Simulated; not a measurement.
# CdIn2SeS3: results and run times by method

The system is a crystal of composition CdIn2SeS3. A run at the r²SCAN level (14 atoms, 5×5×5 k mesh) finished in 2.2 min, on 1 thread of an Intel Xeon 6975P-C (Granite Rapids). Every run below took under five minutes.

Cell: 14 atoms, space group Imm2, edges of 7.907 Å, angles of 120.2°, 119.8° and 90°, 24.96 Å³ per atom. Single points with forces, stress, populations and field gradients, computed with an electronic-structure code. Settings: a 5×5×5 k mesh; no spin polarisation. Each one ran with 1 thread of an Intel Xeon 6975P-C (Granite Rapids).

| Method | Basis | Gap (eV) | Pressure (GPa) | Largest force (eV/Å) | Wall time | Notes |
| --- | --- | --- | --- | --- | --- | --- |
| PBE | PAW, 420 eV | 0.66 | −0.4 | 0.166 | 64 s |  |
| r²SCAN | PAW, 500 eV | 1.20 | −2.3 | 0.147 | 2.2 min | also fields on a grid |

No ratio is drawn from the two times, since the runs differ in settings.

The r²SCAN run was launched with `dft run input.yaml --threads 1 --pin off --max-ram 2560MiB --backend cpu --events-out ev --progress --plain --runs-dir out`.

Each time is the wall time of a single run on a host shared with other jobs, which makes it rough. The times of the program are those of a development build of December 2026. Gaps are read on the k mesh, which can miss the band edges. The results hold for the settings shown, and need not be converged.
